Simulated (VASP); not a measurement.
# How long does r²SCAN take for PuBr2?

The system is a periodic cell of composition PuBr2. A run at the r²SCAN+U level (6 atoms, 4×4×4 k mesh) finished in 21 min in VASP, with 4 MPI ranks on an Intel Xeon Platinum 8488C (Sapphire Rapids).

Cell: 6 atoms, edges of 7.182, 7.182 and 4.670 Å, angles of 90°, 40.15 Å³ per atom. Single point with forces, stress and populations, run with VASP 6.6.1. Settings: plane waves to 500 eV with PAW (Br, Pu); a 2×2×4 k mesh; spin-polarised. PBE+U (U = 4 eV on Pu) took 8.6 min with 1 MPI rank on an Intel Xeon Platinum 8375C (Ice Lake). Result: gap 1.38 eV, pressure 0.0 GPa, largest force 0.017 eV/Å.

Another cell: 6 atoms, edges of 7.124, 7.124 and 4.621 Å, angles of 90°, 39.09 Å³ per atom. Single point with forces, stress and populations, computed with VASP 6.6.1. Settings: plane waves to 800 eV with PAW (Br, Pu); a 4×4×4 k mesh; spin-polarised. r²SCAN+U (U = 2 eV on Pu) took 21 min with 4 MPI ranks on an Intel Xeon Platinum 8488C (Sapphire Rapids). Result: gap 0.72 eV, pressure −0.2 GPa, largest force 0.014 eV/Å.

The time of r²SCAN+U includes a first step with PBE, which took 7.5 min.

Each step of the r²SCAN+U run was launched with `mpirun -np 4 vasp_std > vasp.out`.

Each time is the wall time of a single run on a shared host, where other jobs can slow it. Gaps are read on the k mesh, which can miss the band edges. Some runs may not have reached the lowest state. The results hold for the settings shown, and need not be converged.
